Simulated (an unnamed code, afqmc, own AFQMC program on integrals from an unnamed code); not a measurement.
Timings for MgF: PBE, CCSDT(Q) and more

MgF has 2 atoms, and is taken here with a charge of −1 and with spin multiplicity 3, which need not be its ground state. A run at the CCSDT(Q)/aug-cc-pVDZ level (50 basis functions) took 44 s in the unnamed code, on 1 thread of an Arm Neoverse V2.

Neighbour distances: Mg–F 1.80 Å. The geometry need not be a minimum. Single points, computed with the unnamed code.

Method               Basis                       Energy (hartree)  Correlation energy (hartree)  Wall time  Hardware                         Notes
PBE                  aug-cc-pVDZ (50 functions)  −299.75470        –                             5.5 s      1 thread, Arm Neoverse V2        unrestricted
r²SCAN               aug-cc-pVDZ (50 functions)  −299.90531        –                             5.5 s      1 thread, AMD EPYC 9R45 (Zen 5)  unrestricted
HF                   aug-cc-pVDZ (50 functions)  −299.10619        –                             1.7 s      1 thread, Arm Neoverse V2        unrestricted
B3LYP                aug-cc-pVDZ (50 functions)  −299.99255        –                             9.5 s      1 thread, Arm Neoverse V2        unrestricted
CAM-B3LYP            aug-cc-pVDZ (50 functions)  −299.94584        –                             7.5 s      1 thread, Arm Neoverse V2        unrestricted
ωB97X-V              aug-cc-pVDZ (50 functions)  −299.89195        –                             37 s       1 thread, Arm Neoverse V2        unrestricted
B2PLYP               aug-cc-pVDZ (50 functions)  −299.79084        –                             11 s       1 thread, Arm Neoverse V2        6 frozen orbitals; unrestricted
RPA@PBE              aug-cc-pVDZ (50 functions)  −299.45078        −0.36336                      12 s       1 thread, Arm Neoverse V2        6 frozen orbitals; unrestricted
FIC-NEVPT4(SD)(8,7)  6-31G (22 functions)        −299.16037        –                             1.3 s      1 thread, Arm Neoverse V2        frozen core; restricted open-shell
CCSD(T)              aug-cc-pVDZ (50 functions)  −299.35389        −0.24769                      61 s       1 thread, Arm Neoverse V2        no frozen orbitals; unrestricted; also forces
CCSDT                def2-SVP (32 functions)     −299.12820        −0.21256                      27 s       1 thread, Arm Neoverse V2        6 frozen orbitals; unrestricted; also forces
CCSDT(Q)             aug-cc-pVDZ (50 functions)  −299.34813        −0.24193                      44 s       1 thread, Arm Neoverse V2        6 frozen orbitals; unrestricted

No ratio to PBE/aug-cc-pVDZ is drawn for the higher levels, because of different hardware or settings or searches for a lower state. The highest filled level lies above zero in at least one run, where the extra charge is then held only by the finite basis.

The geometry is the same as above. Single point, computed with afqmc (an in-house AFQMC program). Settings: aug-cc-pVDZ (50 functions); unrestricted; 10 correlated electrons; integrals made beforehand. AFQMC/HF (phaseless, with the HF trial state; statistical error 2.67 millihartree) result: energy −299.35257 hartree.

The CCSDT(Q)/aug-cc-pVDZ run was launched with:
    dft run in.yaml --threads 1 --pin off --events-out ev --progress --plain --max-ram 2393MiB

Each time is the wall time of a single run on a host shared with other jobs, which makes it rough. The times of the unnamed code are those of a development build of December 2026. Unless noted, its times include a search for a lower state from other starts. Results belong to these settings; their convergence is not shown here.
